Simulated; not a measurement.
# Timings for CH6N2Se: r²SCAN, CCSD(T) and more

CH6N2Se (SMILES NC[Se]N) has 10 atoms, and is taken here as neutral and with spin multiplicity 1. A run at the CCSD(T)/def2-SVP level (104 basis functions) needed 11 s, on 2 threads of an Arm Neoverse V2. Every run below took under a minute.

Neighbour distances include: N–Se 1.87 Å, C–Se 2.02 Å, C–N 1.42 Å, N–H 1.02 Å. Single points, computed with an electronic-structure code. Hardware for each run: 2 threads of an Arm Neoverse V2.
- PBE0 (def2-TZVPD, 222 functions; also forces): 6.9 s; energy −2552.35847 hartree, HOMO–LUMO gap 5.57 eV, dipole 0.72 D
- MP2 (def2-TZVPP, 225 functions; 12 frozen orbitals): 4.8 s; energy −2551.02190 hartree, correlation energy −0.88391 hartree
- CCSD(T) (def2-SVP, 104 functions; 12 frozen orbitals): 11 s; energy −2550.43873 hartree, correlation energy −0.78229 hartree

No ratio to PBE0/def2-TZVPD is drawn for MP2/def2-TZVPP or CCSD(T)/def2-SVP, since the runs differ in settings.

Another geometry was used too. Neighbour distances include: N–Se 1.84 Å, C–Se 2.01 Å, C–N 1.43 Å, N–H 1.01 to 1.02 Å. Single point, computed with an electronic-structure code. Settings: def2-SVP (104 functions); no search from other starts. r²SCAN-D4 took 1.7 s on 2 threads of an Arm Neoverse V2. Result: energy −2552.24078 hartree.

The CCSD(T)/def2-SVP run was launched with `dft run input.yaml --threads 2 --pin off --max-ram 4350MiB --events-out events.jsonl --progress --plain --runs-dir runs`.

Times are wall-clock times, each measured once on a shared host, where other jobs can slow it. The times of the program are those of a development build of December 2026. Unless noted, its times include a search for a lower state from other starts. The results hold for the settings shown, and need not be converged.
